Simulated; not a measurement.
# What PBE and RPA@PBE cost for C10H30Si4

C10H30Si4 (SMILES CC[SiH](C)C[SiH](C)C[SiH](C)C[SiH](C)C) has 44 atoms, and is taken here as neutral and with spin multiplicity 1. A run at the RPA@PBE/def2-TZVP level (638 basis functions) finished in 8.0 s, on one NVIDIA H100 GPU and 2 threads of an AMD EPYC 7R13 (Zen 3), building on an earlier run. Every run below took under ten seconds.

Neighbour distances: Si–C 1.89 to 1.90 Å, C–C 1.53 Å, Si–H 1.51 Å, C–H 1.11 Å. Single points, computed with an electronic-structure code. Settings: no search from other starts. Hardware for each run: one NVIDIA H100 GPU and 2 threads of an AMD EPYC 7R13 (Zen 3).

| Method | Basis | Energy (hartree) | Correlation energy (hartree) | HOMO–LUMO gap (eV) | Dipole (D) | Wall time | Notes |
| --- | --- | --- | --- | --- | --- | --- | --- |
| PBE-D4 | def2-TZVP (638 functions) | −1556.24789 | – | 6.32 | 1.42 | 4.0 s | density fitting; started from an earlier run; also forces |
| r²SCAN+rVV10 | def2-SVPD (536 functions) | −1556.00731 | – | – | – | 4.4 s | density fitting |
| HF | 6-31G (202 functions) | −1551.58697 | – | 15.06 | – | 1.9 s |  |
| B3LYP-D4 | 6-31G (202 functions) | −1557.07597 | – | 8.68 | – | 2.8 s |  |
| HSE06-D4 | def2-SVP (362 functions) | −1555.56368 | – | – | 1.39 | 4.9 s | also forces |
| PBE0-D4 | def2-TZVP (638 functions) | −1556.44819 | – | 8.29 | 1.41 | 6.0 s | density fitting; started from an earlier run; also forces |
| MP2 | def2-TZVP (638 functions) | −1554.36458 | −2.19466 | – | – | 5.5 s | 30 frozen orbitals; started from an earlier run |
| RPA@PBE | def2-TZVP (638 functions) | −1555.81768 | −3.80190 | – | – | 8.0 s | 30 frozen orbitals; started from an earlier run |

No ratio to PBE-D4/def2-TZVP is drawn for the higher levels, because of different settings or a start from an earlier run.

The RPA@PBE/def2-TZVP run was launched with `dft run in.yaml --threads 2 --pin off --events-out ev --progress --plain --max-ram 22528MiB --backend cuda --devices 0, --max-vram 18GiB`.

Each time is the wall time of a single run on a shared host, where other jobs can slow it. Other jobs may have used the GPU too. The program was a development build of December 2026, and later builds may differ in speed. The results hold for the settings shown, and need not be converged.
